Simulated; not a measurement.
# CH6GeO2Si: results and run times by method

CH6GeO2Si (SMILES O=C[SiH2][GeH2][OH]) has 11 atoms, and is taken here as neutral and with spin multiplicity 1. A run at the CCSD(T)/def2-SVP level (122 basis functions) took 16 s, on 2 threads of an Intel Xeon Platinum 8488C (Sapphire Rapids).

Neighbour distances include: Ge–Si 2.39 Å, Ge–O 1.78 Å, Si–C 1.95 Å, C–O 1.22 Å. Single points, run with an electronic-structure code. Each run used 2 threads of an Intel Xeon Platinum 8488C (Sapphire Rapids).

| Method | Basis | Energy (hartree) | Correlation energy (hartree) | Wall time | Notes |
| --- | --- | --- | --- | --- | --- |
| MP2 | def2-TZVPP (267 functions) | −2556.48642 | −1.01149 | 8.1 s | 17 frozen orbitals |
| CCSD(T) | def2-SVP (122 functions) | −2555.76654 | −0.89458 | 16 s | 17 frozen orbitals |

No ratio is drawn from the two times, since the runs differ in settings.

Another geometry was used too. Neighbour distances include: Ge–Si 2.35 Å, Ge–O 1.74 Å, Si–C 1.92 Å, C–O 1.21 Å. Single point, computed with an electronic-structure code. Settings: def2-SVP (122 functions); no search from other starts. r²SCAN-D4 took 1.6 s on 2 threads of an Intel Xeon Platinum 8488C (Sapphire Rapids). Result: energy −2558.01467 hartree, HOMO–LUMO gap 3.39 eV.

The CCSD(T)/def2-SVP run was launched with `dft run input.yaml --threads 2 --pin off --max-ram 5220MiB --events-out events.jsonl --progress --plain --runs-dir runs`.

Each time is the wall time of a single run on a shared host, where other jobs can slow it. The times of the program are those of a development build of December 2026. Unless noted, its times include a search for a lower state from other starts. Results belong to these settings; their convergence is not shown here.
